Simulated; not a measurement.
# Timings for C2H4O4S: r²SCAN, CCSD(T) and more

C2H4O4S (SMILES O=CCS(=O)(=O)O) has 11 atoms, and is taken here as neutral and with spin multiplicity 1. A run at the CCSD(T)/def2-SVP level (122 basis functions) finished in 30 s, on 2 threads of an Intel Xeon at 2.7 GHz.

Neighbour distances include: S–O 1.45 to 1.64 Å, C–S 1.81 Å, C–O 1.20 Å, C–C 1.52 Å. Single points, run with an electronic-structure code. Each run used 2 threads of an Intel Xeon at 2.7 GHz.

| Method | Basis | Energy (hartree) | Correlation energy (hartree) | Wall time | Notes |
| --- | --- | --- | --- | --- | --- |
| MP2 | def2-TZVPP (284 functions) | −776.63305 | −1.45846 | 12 s | 11 frozen orbitals |
| CCSD(T) | def2-SVP (122 functions) | −775.72181 | −1.21448 | 30 s | 11 frozen orbitals |

No ratio is drawn from the two times, since the runs differ in settings.

Another geometry was used too. Neighbour distances include: S–O 1.42 to 1.60 Å, C–S 1.82 Å, C–O 1.20 Å, C–C 1.49 Å. Single point, computed with an electronic-structure code. Settings: def2-SVP (122 functions); no search from other starts. r²SCAN-D4 took 2.4 s on 2 threads of an Intel Xeon at 2.7 GHz. Result: energy −776.99005 hartree.

The CCSD(T)/def2-SVP run was launched with `dft run input.yaml --threads 2 --pin off --max-ram 4350MiB --events-out events.jsonl --progress --plain --runs-dir runs`.

Each time is the wall time of a single run on a shared host, where other jobs can slow it. The times of the program are those of a development build of December 2026. Unless noted, its times include a search for a lower state from other starts. Results belong to these settings; their convergence is not shown here.
